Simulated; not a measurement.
# The cost of calculations on C3H8AlIn

C3H8AlIn has 13 atoms, and is taken here as neutral and with spin multiplicity 1. A run at the CCSD(T)/def2-SVP level (126 basis functions) took 34 s, on 2 threads of an Arm Neoverse V1. Every run below took under a minute.

Neighbour distances include: In–Al 2.82 Å, Al–C 1.96 to 2.00 Å, C–C 1.35 Å, Al–H 1.70 to 1.71 Å. Single points, run with an electronic-structure code. Settings: core potential. Each run used 2 threads of an Arm Neoverse V1.
- PBE0 (def2-SVPD, 180 functions; also forces): 10 s; energy −551.27115 hartree, HOMO–LUMO gap 5.53 eV, dipole 1.66 D
- MP2 (def2-TZVPP, 297 functions; 12 frozen orbitals): 18 s; energy −550.32190 hartree, correlation energy −0.88485 hartree
- CCSD(T) (def2-SVP, 126 functions; 12 frozen orbitals): 34 s; energy −549.87459 hartree, correlation energy −0.65813 hartree

No ratio to PBE0/def2-SVPD is drawn for MP2/def2-TZVPP or CCSD(T)/def2-SVP, since the runs differ in settings.

Another geometry was used too. Neighbour distances include: In–Al 2.88 Å, Al–C 2.05 to 2.08 Å, C–C 1.34 Å, Al–H 1.55 to 1.69 Å. Single point, computed with an electronic-structure code. Settings: def2-SVP (126 functions); no search from other starts; core potential. r²SCAN-D4 took 3.6 s on 2 threads of an Arm Neoverse V1. Result: energy −551.47763 hartree.

The CCSD(T)/def2-SVP run was launched with `dft run input.yaml --threads 2 --pin off --max-ram 4350MiB --events-out events.jsonl --progress --plain --runs-dir runs`.

Times are wall-clock times, each measured once on a shared host, where other jobs can slow it. The program was a development build of December 2026, and later builds may differ in speed. Unless noted, its times include a search for a lower state from other starts. Results belong to these settings; their convergence is not shown here.
